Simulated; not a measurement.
# C4H8BrClSi at 3 levels of theory: results, times and hardware

C4H8BrClSi (SMILES ClCC1CC[SiH]1Br) has 15 atoms, and is taken here as neutral and with spin multiplicity 1. A run at the CCSD(T)/def2-SVP level (164 basis functions) finished in 67 s, on 4 threads of an Arm Neoverse V1. Every run below took under five minutes.

Neighbour distances include: Si–Br 2.23 Å, C–Cl 1.80 Å, Si–C 1.88 to 1.90 Å, C–C 1.50 to 1.55 Å. Single points, run with an electronic-structure code. Hardware for each run: 4 threads of an Arm Neoverse V1.

| Method | Basis | Energy (hartree) | Correlation energy (hartree) | Wall time | Notes |
| --- | --- | --- | --- | --- | --- |
| MP2 | def2-TZVPP (368 functions) | −3478.36278 | −1.26534 | 16 s | 23 frozen orbitals |
| CCSD(T) | def2-SVP (164 functions) | −3477.46621 | −1.11819 | 67 s | 23 frozen orbitals |

No cost ratio is given, since the runs differ in settings.

Another geometry was used too. Neighbour distances include: Si–Br 2.22 Å, C–Cl 1.80 Å, Si–C 1.90 to 1.92 Å, C–C 1.51 to 1.55 Å. Single point, computed with an electronic-structure code. Settings: def2-SVP (164 functions); no search from other starts. r²SCAN-D4 took 3.6 s on 4 threads of an Arm Neoverse V1. Result: energy −3480.30643 hartree.

The CCSD(T)/def2-SVP run was launched with `dft run input.yaml --threads 4 --pin off --max-ram 7830MiB --events-out events.jsonl --progress --plain --runs-dir runs`.

Each time is the wall time of a single run on a shared host, where other jobs can slow it. The program was a development build of December 2026, and later builds may differ in speed. Unless noted, its times include a search for a lower state from other starts. Results belong to these settings; their convergence is not shown here.
